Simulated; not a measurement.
# How long does CCSD(T) take for B3N4?

B3N4 has 7 atoms, and is taken here as neutral and with spin multiplicity 2. A run at the CCSD(T)/def2-SVP level (98 basis functions) took 15 s, on 4 threads of an AMD EPYC 7B13 (Zen 3), building on an earlier run. Every run below took under a minute.

Neighbour distances: N–N 1.69 Å, B–N 1.35 to 1.46 Å, B–B 1.77 to 1.97 Å. Single points, run with an electronic-structure code. Settings: unrestricted; no search from other starts; started from an earlier run. Hardware for each run: 4 threads of an AMD EPYC 7B13 (Zen 3).
- PBE-D4 (def2-TZVP, 217 functions; also forces): 2.8 s; energy −293.23600 hartree, dipole 1.15 D
- r²SCAN-D4 (def2-TZVP, 217 functions): 4.4 s; energy −293.42105 hartree
- PBE0-D4 (def2-TZVP, 217 functions): 5.5 s; energy −293.22785 hartree
- ωB97M-V (def2-TZVP, 217 functions): 11 s; energy −293.49740 hartree
- PBE-QIDH (def2-TZVP, 217 functions; 7 frozen orbitals): 6.5 s; energy −293.15885 hartree
- CCSD(T) (def2-SVP, 98 functions; 7 frozen orbitals): 15 s; energy −292.42906 hartree, correlation energy −0.91174 hartree

No ratio to PBE-D4/def2-TZVP is drawn for the higher levels, since the runs differ in settings. ⟨S²⟩ of the unrestricted determinant reaches 0.96, against 0.75 for a pure spin state.

The CCSD(T)/def2-SVP run was launched with `dft run in.yaml --threads 4 --pin off --events-out ev --progress --plain --max-ram 4787MiB`.

Each time is the wall time of a single run on a host shared with other jobs, which makes it rough. The times of the program are those of a development build of December 2026. The results hold for the settings shown, and need not be converged.
